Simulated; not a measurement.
# The cost of calculations on HfH2O2F2

HfH2O2F2 has 7 atoms, and is taken here with a charge of −1 and with spin multiplicity 2. A run at the CCSD/def2-SVPD level (143 basis functions) took 72 s, on 4 threads of an Arm Neoverse V1. Every run below took under five minutes.

Neighbour distances: Hf–F 1.92 Å, Hf–O 1.92 Å, O–H 0.95 Å. Single point, computed with an electronic-structure code. Settings: def2-TZVPD (221 functions); unrestricted; no search from other starts; core potential. PBE0 took 7.8 s on 2 threads of an Arm Neoverse V2. Result: energy −399.45488 hartree.

Another geometry was used too. Neighbour distances: Hf–F 1.85 to 1.86 Å, Hf–O 2.00 to 2.16 Å, O–H 0.69 to 1.05 Å. The geometry need not be a minimum. Single point, run with an electronic-structure code. Settings: def2-SVPD (143 functions); unrestricted; core potential. CCSD (8 frozen orbitals) took 72 s on 4 threads of an Arm Neoverse V1. Result: energy −398.01325 hartree, correlation energy −0.90925 hartree.

The CCSD/def2-SVPD run was launched with `dft run in.yaml --threads 4 --pin off --events-out ev --progress --plain --max-ram 10444MiB`.

Each time is the wall time of a single run on a host shared with other jobs, which makes it rough. The times of the program are those of a development build of December 2026. Unless noted, its times include a search for a lower state from other starts. The results hold for the settings shown, and need not be converged.
